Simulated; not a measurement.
# How long does CCSD(T) take for C4N4Sn?

C4N4Sn has 9 atoms, and is taken here with a charge of +1 and with spin multiplicity 2. A run at the CCSD(T)/def2-TZVPP level (298 basis functions) needed 2.1 min, on one NVIDIA H100 GPU and 2 threads of an AMD EPYC 7R13 (Zen 3). Every run below took under five minutes.

Neighbour distances: Sn–C 2.07 Å, C–N 1.15 Å. Single points, computed with an electronic-structure code. Settings: unrestricted; core potential. Each one ran with one NVIDIA H100 GPU and 2 threads of an AMD EPYC 7R13 (Zen 3).

| Method | Basis | Energy (hartree) | Correlation energy (hartree) | Wall time | Notes |
| --- | --- | --- | --- | --- | --- |
| PBE-D4 | def2-TZVPP (298 functions) | −584.91538 | – | 33 s |  |
| r²SCAN-D4 | def2-TZVPP (298 functions) | −585.20275 | – | 43 s |  |
| B3LYP-D4 | def2-TZVPP (298 functions) | −585.39923 | – | 32 s |  |
| PBE0-D4 | def2-TZVPP (298 functions) | −584.87654 | – | 59 s |  |
| ωB97M-V | def2-TZVPP (298 functions) | −585.15715 | – | 33 s |  |
| B2PLYP | def2-TZVPP (298 functions) | −584.82048 | – | 36 s | 12 frozen orbitals |
| MP2 | def2-QZVPP (538 functions) | −584.13354 | −1.85532 | 87 s | 12 frozen orbitals |
| CCSD(T) | def2-TZVPP (298 functions) | −583.91477 | −1.65225 | 2.1 min | 12 frozen orbitals |

No ratio to PBE-D4/def2-TZVPP is drawn for the higher levels, because of different settings or searches for a lower state. A busy host probably lengthened several of these runs.

The CCSD(T)/def2-TZVPP run was launched with `dft run in.yaml --threads 2 --pin off --events-out ev --progress --plain --max-ram 32768MiB --backend cuda --devices 0, --max-vram 18GiB`.

Times are wall-clock times, each measured once on a shared host, where other jobs can slow it. Other jobs may have used the GPU too. The times of the program are those of a development build of December 2026. Unless noted, its times include a search for a lower state from other starts. Results belong to these settings; their convergence is not shown here.
